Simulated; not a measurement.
InSi2H6 at 3 levels of theory: results, times and hardware

InSi2H6 (SMILES [SiH3][In+][SiH3]) has 9 atoms, and is taken here with a charge of +1 and with spin multiplicity 1. A run at the CCSD(T)/def2-TZVP level (160 basis functions) took 11 s, on 2 threads of an Intel Xeon 6975P-C (Granite Rapids).

Neighbour distances: In–Si 2.64 Å, Si–H 1.48 Å. Single points, run with an electronic-structure code. Settings: core potential. Each run used 2 threads of an Intel Xeon 6975P-C (Granite Rapids).

Method   Basis                       Energy (hartree)  Correlation energy (hartree)  HOMO–LUMO gap (eV)  Wall time  Notes
PBE0     def2-TZVPD (196 functions)  −772.23987        –                             4.85                3.6 s      also forces
CCSD(T)  def2-TZVP (160 functions)   −770.91980        −0.55604                      –                   11 s       14 frozen orbitals

No ratio is drawn from the two times, since the runs differ in settings.

Another geometry was used too. Neighbour distances: In–Si 2.77 to 2.78 Å, Si–H 1.48 Å. Single point, run with an electronic-structure code. Settings: def2-SVP (92 functions); no search from other starts; core potential. r²SCAN-D4 took 0.88 s on 2 threads of an Intel Xeon 6975P-C (Granite Rapids). Result: energy −772.28602 hartree, HOMO–LUMO gap 3.61 eV.

The CCSD(T)/def2-TZVP run was launched with:
    dft run input.yaml --threads 2 --pin off --max-ram 4350MiB --events-out events.jsonl --progress --plain --runs-dir runs

Each time is the wall time of a single run on a host shared with other jobs, which makes it rough. The program was a development build of December 2026, and later builds may differ in speed. Unless noted, its times include a search for a lower state from other starts. Results belong to these settings; their convergence is not shown here.
